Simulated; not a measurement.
# The cost of calculations on MoN2H4O2

MoN2H4O2 (SMILES [NH2][Mo]([NH2])(=[O])=[O]) has 9 atoms, and is taken here as neutral and with spin multiplicity 1. A run at the CCSD(T)/def2-TZVPP level (236 basis functions) took 2.4 min, on 4 threads of an Intel Xeon Platinum 8488C (Sapphire Rapids). Every run below took under five minutes.

Neighbour distances: Mo–O 1.68 Å, Mo–N 1.93 Å, N–H 1.01 Å. Single points, computed with an electronic-structure code. Settings: core potential. Each one ran with 4 threads of an Intel Xeon Platinum 8488C (Sapphire Rapids).

| Method | Basis | Energy (hartree) | Correlation energy (hartree) | HOMO–LUMO gap (eV) | Dipole (D) | Wall time | Notes |
| --- | --- | --- | --- | --- | --- | --- | --- |
| BLYP-D4 | def2-TZVPP (236 functions) | −330.82019 | – | 3.69 | – | 1.4 s |  |
| revPBE-D4 | def2-TZVPP (236 functions) | −330.87057 | – | 3.72 | – | 1.4 s |  |
| B97M-V | def2-TZVPP (236 functions) | −330.79131 | – | 4.22 | – | 4.6 s |  |
| r²SCAN-D4 | def2-TZVPP (236 functions) | −330.77084 | – | 4.10 | 3.97 | 2.9 s | also forces |
| HSE06-D4 | def2-TZVPP (236 functions) | −330.53286 | – | 5.14 | – | 2.1 s |  |
| PBE0-D4 | def2-TZVPP (236 functions) | −330.54550 | – | 5.92 | – | 1.9 s |  |
| r²SCAN0-D4 | def2-TZVPP (236 functions) | −330.64292 | – | 6.19 | – | 2.9 s |  |
| B2PLYP | def2-TZVPP (236 functions) | −330.59607 | – | – | – | 4.2 s | 4 frozen orbitals |
| MP2 | def2-QZVPP (429 functions) | −330.32957 | −1.64818 | – | – | 12 s | 4 frozen orbitals |
| RPA@PBE | def2-TZVPP (236 functions) | −330.75921 | −2.18004 | – | – | 4.2 s | 4 frozen orbitals |
| CCSD(T) | def2-TZVPP (236 functions) | −330.20775 | −1.54383 | – | – | 2.4 min | 4 frozen orbitals |

At the same numerical settings on the same kind of machine, B2PLYP/def2-TZVPP took about 2.9 times as long as BLYP-D4/def2-TZVPP, RPA@PBE/def2-TZVPP about 2.9 times and CCSD(T)/def2-TZVPP about 100 times. No ratio to BLYP-D4/def2-TZVPP is drawn for r²SCAN-D4/def2-TZVPP or MP2/def2-QZVPP, since the runs differ in settings.

Neighbour distances at the start: Mo–O 1.64 Å, Mo–N 1.91 Å, N–H 1.02 Å. Geometry optimisations, run with an electronic-structure code. Settings: def2-SVP (107 functions); no search from other starts; core potential.

| Method | Energy (hartree) | HOMO–LUMO gap (eV) | Dipole (D) | Wall time | Hardware |
| --- | --- | --- | --- | --- | --- |
| r²SCAN-D4 | −330.42080 | 3.94 | 4.32 | 23 s | 2 threads, Intel Xeon Platinum 8259CL (Cascade Lake) |
| PBE0-D4 | −330.20016 | 5.88 | 4.26 | 20 s | 2 threads, Arm Neoverse V1 |

No cost ratio is given, since the runs differ in hardware.

The CCSD(T)/def2-TZVPP run was launched with `dft run in.yaml --threads 4 --pin off --events-out ev --progress --plain --max-ram 10444MiB`.

Times are wall-clock times, each measured once on a shared host, where other jobs can slow it. The times of the program are those of a development build of December 2026. Unless noted, its times include a search for a lower state from other starts. Results belong to these settings; their convergence is not shown here.
